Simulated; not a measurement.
LiSi17N24 at 2 levels of theory: results, times and hardware

The system is a supercell of composition LiSi17N24 with a charge of −2 per cell. A run at the HSE06 level (42 atoms, 1×1×1 shifted k mesh) needed 1.8 min, on 7 threads of an Arm Neoverse V2. Every run below took under five minutes.

Starting cell: 42 atoms, edges of 7.625, 7.625 and 8.731 Å, angles of 90°, 90° and 120°, 10.47 Å³ per atom. Relaxation of the atoms, run with an electronic-structure code. Further output: populations. Settings: plane waves to 420 eV with PAW; a 1×1×1 shifted k mesh; spin-polarised; symmetry off. PBEsol took 30 s on 7 threads of an Arm Neoverse V2. Result: gap 0.08 eV, net moment 1.00 μB.

Cell: 42 atoms, edges of 7.625, 7.625 and 8.731 Å, angles of 90°, 90° and 120°, 10.47 Å³ per atom. Its atoms' positions may differ from those above. Single point with forces, populations and analysis of states, run with an electronic-structure code. Settings: plane waves to 420 eV with PAW; a 1×1×1 shifted k mesh; spin-polarised; symmetry off. HSE06 took 1.8 min on 7 threads of an Arm Neoverse V2. Result: gap 0.57 eV, largest force 0.925 eV/Å, net moment 1.00 μB.

At one k point in this cell, the results of HSE06 may be off. The forces show that the atoms are well away from equilibrium.

The HSE06 run was launched with:
    dft run in.yaml --threads 7 --pin off --max-ram 13300MiB --runs-dir r --events-out ev --progress --plain

Times are wall-clock times, each measured once on a shared host, where other jobs can slow it. The program was a development build of December 2026, and later builds may differ in speed. With spin, its times can include a search for a lower state. Gaps lie between the cell's highest filled and lowest empty level on the k mesh. The 1×1×1 mesh is coarse, and a denser one would cost more. The results hold for the settings shown, and need not be converged.
